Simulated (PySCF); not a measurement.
# C2H7BN2O: results and run times by method

C2H7BN2O (SMILES CC(=O)NBN) has 13 atoms, and is taken here as neutral and with spin multiplicity 1. A TDDFT calculation at the PBE0/def2-SVPD level (179 basis functions) took 18 s in PySCF, on 1 thread of an Arm Neoverse V2. Every run below took under a minute.

Neighbour distances include: C–O 1.22 Å, C–N 1.36 Å, C–C 1.52 Å, B–N 1.38 to 1.45 Å. TDDFT calculations with polarisability, computed with PySCF 2.14.0 (with in-house routines). Settings: def2-SVPD (179 functions); density fitting. Each one ran with 1 thread of an Arm Neoverse V2.

| Method | Lowest singlet excitation (eV) | HOMO–LUMO gap (eV) | Wall time | Notes |
| --- | --- | --- | --- | --- |
| PBE0 | 5.30 | 7.33 | 18 s | 6 singlets and 2 triplets; also fields on a grid |
| mPW1PW91 | 5.33 | 7.36 | 13 s | 6 singlets and 2 triplets; Tamm–Dancoff |

No ratio is drawn from the two times, since the runs differ in settings.

Times are wall-clock times, each measured once on a host shared with other jobs, which makes it rough. Results belong to these settings; their convergence is not shown here.
